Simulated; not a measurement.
# What PBE and CCSD(T) cost for Ga3H4

Ga3H4 has 7 atoms, and is taken here as neutral and with spin multiplicity 2. A run at the CCSD(T)/def2-SVP level (116 basis functions) needed 28 s, on 4 threads of an Arm Neoverse V2, building on an earlier run. Every run below took under a minute.

Neighbour distances: Ga–Ga 2.46 to 2.67 Å, Ga–H 1.57 to 1.80 Å. Single points, run with an electronic-structure code. Settings: unrestricted; no search from other starts. Each run used 4 threads of an Arm Neoverse V2.

| Method | Basis | Energy (hartree) | Correlation energy (hartree) | Dipole (D) | Wall time | Notes |
| --- | --- | --- | --- | --- | --- | --- |
| PBE-D4 | def2-TZVP (168 functions) | −5776.05849 | – | – | 2.8 s | started from an earlier run |
| r²SCAN-D4 | def2-TZVP (168 functions) | −5776.90086 | – | – | 7.0 s | started from an earlier run |
| HF | def2-TZVP (168 functions) | −5772.02622 | – | – | 3.0 s | started from an earlier run |
| B3LYP-D4 | 6-31G (89 functions) | −5776.04076 | – | – | 2.0 s |  |
| HSE06-D4 | def2-TZVP (168 functions) | −5776.17165 | – | – | 4.1 s | started from an earlier run |
| PBE0-D4 | def2-TZVP (168 functions) | −5776.17380 | – | 0.94 | 5.5 s | started from an earlier run; also forces |
| MP2 | def2-TZVP (168 functions) | −5772.69435 | −0.66812 | – | 3.4 s | 27 frozen orbitals; started from an earlier run |
| RPA@PBE | def2-TZVP (168 functions) | −5773.01117 | −1.07381 | – | 4.3 s | 27 frozen orbitals; started from an earlier run |
| CCSD(T) | def2-SVP (116 functions) | −5771.94381 | −0.66728 | – | 28 s | 27 frozen orbitals; started from an earlier run |

No ratio to PBE-D4/def2-TZVP is drawn for the higher levels, because of different settings or a start from an earlier run.

The CCSD(T)/def2-SVP run was launched with `dft run in.yaml --threads 4 --pin off --events-out ev --progress --plain --max-ram 4787MiB`.

Each time is the wall time of a single run on a shared host, where other jobs can slow it. The program was a development build of December 2026, and later builds may differ in speed. Results belong to these settings; their convergence is not shown here.
